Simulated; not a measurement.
Timings for C18H18: PBE, CCSD(T) and more

C18H18 (SMILES C#CCCCCc1ccc(-c2ccccc2)cc1) has 36 atoms, and is taken here as neutral and with spin multiplicity 1. A run at the CCSD(T)/def2-SVP level (342 basis functions) finished in 42 s, on one NVIDIA H100 GPU and 2 threads of an AMD EPYC 7R13 (Zen 3), building on an earlier run.

Neighbour distances: C–C 1.22 to 1.54 Å, C–H 1.08 to 1.11 Å. Single points, run with an electronic-structure code. Settings: no search from other starts. Hardware for each run: one NVIDIA H100 GPU and 2 threads of an AMD EPYC 7R13 (Zen 3).

Method     Basis                      Energy (hartree)  Correlation energy (hartree)  HOMO–LUMO gap (eV)  Dipole (D)  Wall time  Notes
PBE-D4     def2-TZVP (666 functions)  −696.05520        –                             3.70                –           4.2 s      density fitting; started from an earlier run
r²SCAN-D4  def2-TZVP (666 functions)  −696.53534        –                             3.97                0.97        5.5 s      density fitting; started from an earlier run; also forces
HF         STO-3G (108 functions)     −683.67544        –                             –                   0.59        2.2 s      also forces
PBE0-D4    def2-TZVP (666 functions)  −696.12480        –                             5.38                –           5.5 s      density fitting; started from an earlier run
MP2        def2-TZVP (666 functions)  −695.11896        −2.83404                      –                   –           11 s       18 frozen orbitals; started from an earlier run
RPA@PBE    def2-TZVP (666 functions)  −696.62815        −4.49720                      –                   –           14 s       18 frozen orbitals; started from an earlier run
CCSD(T)    def2-SVP (342 functions)   −694.15805        −2.60822                      –                   –           42 s       18 frozen orbitals; started from an earlier run

No ratio to PBE-D4/def2-TZVP is drawn for the higher levels, because of different settings or a start from an earlier run.

The CCSD(T)/def2-SVP run was launched with:
    dft run in.yaml --threads 2 --pin off --events-out ev --progress --plain --max-ram 32768MiB --backend cuda --devices 0, --max-vram 18GiB

Times are wall-clock times, each measured once on a shared host, where other jobs can slow it. Other jobs may have used the GPU too. The program was a development build of December 2026, and later builds may differ in speed. Results belong to these settings; their convergence is not shown here.
